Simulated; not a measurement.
# What PBE and HSE06 cost for Si31F

The system is a supercell of composition Si31F with a charge of −1 per cell. A run at the HSE06 level (32 atoms, 1×1×1 shifted k mesh) finished in 61 s, on 8 threads of an Arm Neoverse V1, building on an earlier run. Every run below took under five minutes.

Cell: 32 atoms, edges of 9.474 Å, angles of 109.5°, 20.46 Å³ per atom. Single points with forces, run with an electronic-structure code. Settings: a 1×1×1 shifted k mesh; spin-polarised; total moment held. Each one ran with 8 threads of an Arm Neoverse V1.
- PBE (plane waves to 550 eV with PAW (an earlier set)): 13 s; gap 0.47 eV, largest force 0.013 eV/Å, net moment 2.00 μB
- r²SCAN (plane waves to 500 eV with PAW (an earlier set)): 17 s; gap 0.78 eV, largest force 0.595 eV/Å, net moment 2.00 μB
- HSE06 (plane waves to 420 eV with PAW (an earlier set); started from an earlier run; also populations, field gradients and analysis of states): 61 s; gap 1.13 eV, largest force 0.698 eV/Å, net moment 2.00 μB

No ratio to PBE is drawn for r²SCAN or HSE06, since the runs differ in settings. At one k point in this cell, the results of HSE06 may be off.

The HSE06 run was launched with `dft run input.yaml --threads 8 --pin off --max-ram 18841MiB --backend cpu --events-out ev --progress --plain --runs-dir out`.

Times are wall-clock times, each measured once on a shared host, where other jobs can slow it. The times of the program are those of a development build of December 2026. With spin, its times can include a search for a lower state. Gaps lie between the cell's highest filled and lowest empty level on the k mesh. The 1×1×1 mesh is coarse, and a denser one would cost more. Results belong to these settings; their convergence is not shown here.
